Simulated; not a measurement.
C30P: results and run times by method

The system is a supercell of composition C30P. A run at the HSE06 level (31 atoms, 1×1×1 shifted k mesh) took 21 s, on 8 threads of an Arm Neoverse V1, building on an earlier run.

Cell: 31 atoms, edges of 6.186 Å, angles of 109.5°, 5.88 Å³ per atom. Single points with forces, computed with an electronic-structure code. Settings: a 1×1×1 shifted k mesh; spin-polarised; total moment held. Each one ran with 8 threads of an Arm Neoverse V1.

Method  Basis                         Gap (eV)  Largest force (eV/Å)  Net moment (μB)  Wall time  Notes
PBE     PAW (an earlier set), 550 eV  0.08      0.036                 1.00             2.9 s
r²SCAN  PAW (an earlier set), 500 eV  0.23      0.176                 1.00             4.8 s
HSE06   PAW (an earlier set), 420 eV  –         0.147                 –                21 s       started from an earlier run; also populations, field gradients and analysis of states

No ratio to PBE is drawn for r²SCAN or HSE06, since the runs differ in settings. At one k point in this cell, the results of HSE06 may be off.

The HSE06 run was launched with:
    dft run input.yaml --threads 8 --pin off --max-ram 18841MiB --backend cpu --events-out ev --progress --plain --runs-dir out

Times are wall-clock times, each measured once on a shared host, where other jobs can slow it. The program was a development build of December 2026, and later builds may differ in speed. With spin, its times can include a search for a lower state. Gaps lie between the cell's highest filled and lowest empty level on the k mesh. The 1×1×1 mesh is coarse, and a denser one would cost more. Results belong to these settings; their convergence is not shown here.
